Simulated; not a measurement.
# What HF and r²SCAN cost for C4H9NSeSi

C4H9NSeSi (SMILES C=C1CN(C)[SiH]1[SeH]) has 16 atoms, and is taken here as neutral and with spin multiplicity 1. A run at the r²SCAN-D4/def2-SVP level (165 basis functions) finished in 2.5 s, on 4 threads of an Arm Neoverse V1. Every run below took under ten seconds.

Neighbour distances include: Si–Se 2.29 Å, Si–N 1.72 Å, Si–C 1.89 Å, C–N 1.43 to 1.45 Å. Single points, run with an electronic-structure code. Each run used 4 threads of an Arm Neoverse V1.

| Method | Basis | Energy (hartree) | Wall time | Notes |
| --- | --- | --- | --- | --- |
| r²SCAN-D4 | def2-SVP (165 functions) | −2902.93762 | 2.5 s | no search from other starts |
| HF | STO-3G (61 functions) | −2867.75787 | 0.32 s |  |

No cost ratio is given, since the runs differ in settings.

The r²SCAN-D4/def2-SVP run was launched with `dft run input.yaml --threads 4 --pin off --max-ram 7830MiB --events-out events.jsonl --progress --plain --runs-dir runs`.

Times are wall-clock times, each measured once on a host shared with other jobs, which makes it rough. The program was a development build of December 2026, and later builds may differ in speed. Unless noted, its times include a search for a lower state from other starts. Results belong to these settings; their convergence is not shown here.
